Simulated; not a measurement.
# SiH2S2F2 at 3 levels of theory: results, times and hardware

SiH2S2F2 (SMILES F[SiH](F)SS) has 7 atoms, and is taken here as neutral and with spin multiplicity 1. A run at the CCSD(T)/def2-SVP level (92 basis functions) needed 5.4 s, on 2 threads of an Arm Neoverse V1. Every run below took under ten seconds.

Neighbour distances include: S–S 2.10 Å, Si–S 2.13 Å, Si–F 1.61 Å, S–H 1.35 Å. Single points, computed with an electronic-structure code. Hardware for each run: 2 threads of an Arm Neoverse V1.
- MP2 (def2-TZVPP, 216 functions; 17 frozen orbitals): 5.4 s; energy −1285.29827 hartree, correlation energy −0.96447 hartree
- CCSD(T) (def2-SVP, 92 functions; 17 frozen orbitals): 5.4 s; energy −1284.45315 hartree, correlation energy −0.77599 hartree

No ratio is drawn from the two times, since the runs differ in settings.

Another geometry was used too. Neighbour distances include: S–S 2.07 Å, Si–S 2.14 Å, Si–F 1.59 Å, S–H 1.34 Å. Single point, computed with an electronic-structure code. Settings: def2-SVP (92 functions); no search from other starts. r²SCAN-D4 took 2.0 s on 2 threads of an Arm Neoverse V1. Result: energy −1286.24721 hartree, HOMO–LUMO gap 4.20 eV.

The CCSD(T)/def2-SVP run was launched with `dft run input.yaml --threads 2 --pin off --max-ram 5220MiB --events-out events.jsonl --progress --plain --runs-dir runs`.

Times are wall-clock times, each measured once on a shared host, where other jobs can slow it. The times of the program are those of a development build of December 2026. Unless noted, its times include a search for a lower state from other starts. The results hold for the settings shown, and need not be converged.
